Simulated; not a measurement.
# Timings for TiNH2: PBE, CCSDT(Q) and more

TiNH2 has 4 atoms, and is taken here with a charge of +1 and with spin multiplicity 5, which need not be its ground state. A run at the CCSDT(Q)/def2-TZVPP level (123 basis functions) needed 3.4 min, on one NVIDIA H100 GPU and 2 threads of an AMD EPYC 7R13 (Zen 3). Every run below took under five minutes.

Neighbour distances: Ti–N 2.21 Å, N–H 1.02 Å. Single points, computed with an electronic-structure code. Settings: def2-TZVPP (123 functions); unrestricted.

| Method | Energy (hartree) | Correlation energy (hartree) | Wall time | Hardware | Notes |
| --- | --- | --- | --- | --- | --- |
| PBE | −904.77670 | – | 13 s | 1 × NVIDIA H100 + 2 threads, AMD EPYC 7R13 (Zen 3) |  |
| B97M-V | −904.85876 | – | 30 s | 1 × NVIDIA H100 + 2 threads, AMD EPYC 7R13 (Zen 3) |  |
| r²SCAN | −905.02204 | – | 28 s | 1 × NVIDIA H100 + 2 threads, AMD EPYC 7R13 (Zen 3) |  |
| HF | −903.83265 | – | 35 s | 1 thread, AMD EPYC 7R13 (Zen 3) |  |
| B3LYP | −905.09898 | – | 20 s | 1 × NVIDIA H100 + 2 threads, AMD EPYC 7R13 (Zen 3) |  |
| PBE0 | −904.81815 | – | 18 s | 1 × NVIDIA H100 + 2 threads, AMD EPYC 7R13 (Zen 3) |  |
| ωB97M-V | −904.99847 | – | 16 s | 1 × NVIDIA H100 + 2 threads, AMD EPYC 7R13 (Zen 3) |  |
| B2PLYP | −904.78702 | – | 15 s | 1 × NVIDIA H100 + 2 threads, AMD EPYC 7R13 (Zen 3) | 10 frozen orbitals |
| RPA@PBE | −904.21838 | −0.42408 | 20 s | 1 × NVIDIA H100 + 2 threads, AMD EPYC 7R13 (Zen 3) | 10 frozen orbitals |
| CCSD(T) | −904.06394 | −0.23128 | 1.7 min | 1 × NVIDIA H100 + 2 threads, AMD EPYC 7R13 (Zen 3) | 10 frozen orbitals |
| CCSDT(Q) | −904.06501 | −0.23234 | 3.4 min | 1 × NVIDIA H100 + 2 threads, AMD EPYC 7R13 (Zen 3) | 10 frozen orbitals |

No ratio to PBE is drawn for the higher levels, because of searches for a lower state. CCSDT(Q) lies 1.07 millihartree below CCSD(T). The T1 diagnostic reaches 0.046, so coupled cluster is less dependable here than usual.

The CCSDT(Q) run was launched with `dft run in.yaml --threads 2 --pin off --events-out ev --progress --plain --max-ram 24576MiB --backend cuda --devices 0, --max-vram 18GiB`.

Times are wall-clock times, each measured once on a host shared with other jobs, which makes it rough. Other jobs may have used the GPU too. The program was a development build of December 2026, and later builds may differ in speed. Unless noted, its times include a search for a lower state from other starts. The results hold for the settings shown, and need not be converged.
